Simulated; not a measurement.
# C2H6BNO2: results and run times by method

C2H6BNO2 (SMILES NB1OCCO1) has 12 atoms, and is taken here as neutral and with spin multiplicity 1. A run at the CCSD(T)/def2-SVP level (114 basis functions) took 23 s, on 2 threads of an Intel Xeon at 2.7 GHz. Every run below took under a minute.

Neighbour distances include: C–O 1.41 Å, B–O 1.38 Å, C–C 1.54 Å, B–N 1.40 Å. Single points, run with an electronic-structure code. Each run used 2 threads of an Intel Xeon at 2.7 GHz.
- PBE0 (def2-SVPD, 174 functions; also forces): 7.8 s; energy −309.45212 hartree, HOMO–LUMO gap 7.90 eV, dipole 0.36 D
- MP2 (def2-TZVPP, 270 functions; 6 frozen orbitals): 12 s; energy −309.45741 hartree, correlation energy −1.10065 hartree
- CCSD(T) (def2-SVP, 114 functions; 6 frozen orbitals): 23 s; energy −308.94416 hartree, correlation energy −0.94936 hartree

No ratio to PBE0/def2-SVPD is drawn for MP2/def2-TZVPP or CCSD(T)/def2-SVP, since the runs differ in settings.

Another geometry was used too. Neighbour distances include: C–O 1.41 Å, B–O 1.38 Å, C–C 1.55 Å, B–N 1.39 Å. Single point, run with an electronic-structure code. Settings: def2-SVP (114 functions); no search from other starts. r²SCAN-D4 took 2.2 s on 2 threads of an Intel Xeon at 2.7 GHz. Result: energy −309.60242 hartree.

The CCSD(T)/def2-SVP run was launched with `dft run input.yaml --threads 2 --pin off --max-ram 4350MiB --events-out events.jsonl --progress --plain --runs-dir runs`.

Times are wall-clock times, each measured once on a host shared with other jobs, which makes it rough. The times of the program are those of a development build of December 2026. Unless noted, its times include a search for a lower state from other starts. The results hold for the settings shown, and need not be converged.
